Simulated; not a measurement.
# How long does CCSD(T) take for LiBTe?

LiBTe (SMILES [Li][B]=[Te]) has 3 atoms, and is taken here as neutral and with spin multiplicity 1. A run at the CCSD(T)/def2-TZVPP level (100 basis functions) took 5.1 s, on 1 thread of an Arm Neoverse V1. Every run below took under ten seconds.

Neighbour distances: B–Te 1.99 Å, Li–B 2.11 Å. Single points, run with an electronic-structure code. Settings: core potential. Hardware for each run: 1 thread of an Arm Neoverse V1.
- PBE0 (def2-TZVPD, 113 functions; also forces): 2.8 s; energy −300.33269 hartree, HOMO–LUMO gap 4.43 eV, dipole 8.29 D
- CCSD(T) (def2-TZVPP, 100 functions; 5 frozen orbitals): 5.1 s; energy −299.71956 hartree, correlation energy −0.59607 hartree

No ratio is drawn from the two times, since the runs differ in settings.

Another geometry was used too. Neighbour distances: B–Te 1.94 Å, Li–B 1.99 Å. Single point, run with an electronic-structure code. Settings: def2-SVP (49 functions); no search from other starts; core potential. r²SCAN-D4 took 0.68 s on 1 thread of an Intel Xeon 6975P-C (Granite Rapids). Result: energy −300.41621 hartree, HOMO–LUMO gap 3.72 eV.

The CCSD(T)/def2-TZVPP run was launched with `dft run input.yaml --threads 1 --pin off --max-ram 2610MiB --events-out events.jsonl --progress --plain --runs-dir runs`.

Times are wall-clock times, each measured once on a host shared with other jobs, which makes it rough. The program was a development build of December 2026, and later builds may differ in speed. Unless noted, its times include a search for a lower state from other starts. Results belong to these settings; their convergence is not shown here.
